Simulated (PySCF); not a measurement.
# The cost of calculations on C4H9N

C4H9N (SMILES CCC=NC) has 14 atoms, and is taken here as neutral and with spin multiplicity 1. An NMR calculation at the PBE0/pcSseg-1 level (130 basis functions) finished in 14 s in PySCF, on 1 thread of an Intel Xeon Platinum 8259CL (Cascade Lake).

Neighbour distances: C–N 1.27 to 1.43 Å, C–C 1.51 to 1.53 Å, C–H 1.10 to 1.11 Å. NMR calculations, run with PySCF 2.14.0 (with in-house routines). Settings: density fitting. Each one ran with 1 thread of an Intel Xeon Platinum 8259CL (Cascade Lake).
- PBE0 (pcSseg-1, 130 functions; also field gradients): 14 s; mean C shielding 123.4 ppm, mean H shielding 28.51 ppm, HOMO–LUMO gap 6.96 eV
- ωB97X-D (pcSseg-2, 306 functions): 66 s; mean C shielding 120.7 ppm, mean H shielding 28.55 ppm, HOMO–LUMO gap 10.56 eV

No cost ratio is given, since the runs differ in settings.

Each time is the wall time of a single run on a host shared with other jobs, which makes it rough. The results hold for the settings shown, and need not be converged.
